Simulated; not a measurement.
# What PBE and r²SCAN cost for RuOCl2

The system is a crystal of composition RuOCl2. A relaxation of cell and atoms at the r²SCAN level (4 atoms, 10×10×10 k mesh) finished in 1.9 min, on 1 thread of an Intel Xeon Platinum 8488C (Sapphire Rapids).

Starting cell: 4 atoms, space group Immm, edges of 6.325 Å, angles of 147.4°, 146.4° and 47.5°, 18.77 Å³ per atom. Relaxations of cell and atoms, computed with an electronic-structure code. Settings: a 10×10×10 k mesh; no spin polarisation.

| Method | Basis | Relaxed volume (Å³/atom) | Gap (eV) | Wall time | Hardware |
| --- | --- | --- | --- | --- | --- |
| PBE | PAW, 420 eV | 21.82 | 0.61 | 3.4 min | 1 thread, Arm Neoverse V2 |
| r²SCAN | PAW, 500 eV | 19.16 | 0.62 | 1.9 min | 1 thread, Intel Xeon Platinum 8488C (Sapphire Rapids) |

No cost ratio is given, since the runs differ in hardware and settings.

The r²SCAN run was launched with `dft run input.yaml --threads 1 --pin off --max-ram 2560MiB --backend cpu --events-out ev --progress --plain --runs-dir out`.

Each time is the wall time of a single run on a shared host, where other jobs can slow it. The times of the program are those of a development build of December 2026. Gaps are read on the k mesh, which can miss the band edges. The results hold for the settings shown, and need not be converged.
